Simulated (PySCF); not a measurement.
The cost of calculations on YbN3H6

YbN3H6 has 10 atoms, and is taken here with a charge of −1 and with spin multiplicity 1. A run at the TPSS level (103 basis functions) finished in 10 s in PySCF, on 2 threads of an Arm Neoverse V1, building on an earlier run. Every run below took under a minute.

Neighbour distances: Yb–N 2.38 Å, N–H 1.02 Å. Single points with forces, run with PySCF 2.14.0. Settings: Yb lcecp-0-SVP with ECP60, N def2-SVP, H def2-SVP (103 functions); density fitting; 14 f electrons in the core, outside the multiplicity; started from an earlier run. Each run used 2 threads of an Arm Neoverse V1.

Method  Energy (hartree)  HOMO–LUMO gap (eV)  Wall time
BP86    −200.83736        1.92                6.6 s
TPSS    −200.79547        1.86                10 s

No ratio is drawn from the two times, because of a start from an earlier run. The highest filled level lies above zero in at least one run, where the extra charge is then held only by the finite basis.

The TPSS run was launched with:
    OMP_NUM_THREADS=2 python run.py

Times are wall-clock times, each measured once on a shared host, where other jobs can slow it. Results belong to these settings; their convergence is not shown here.
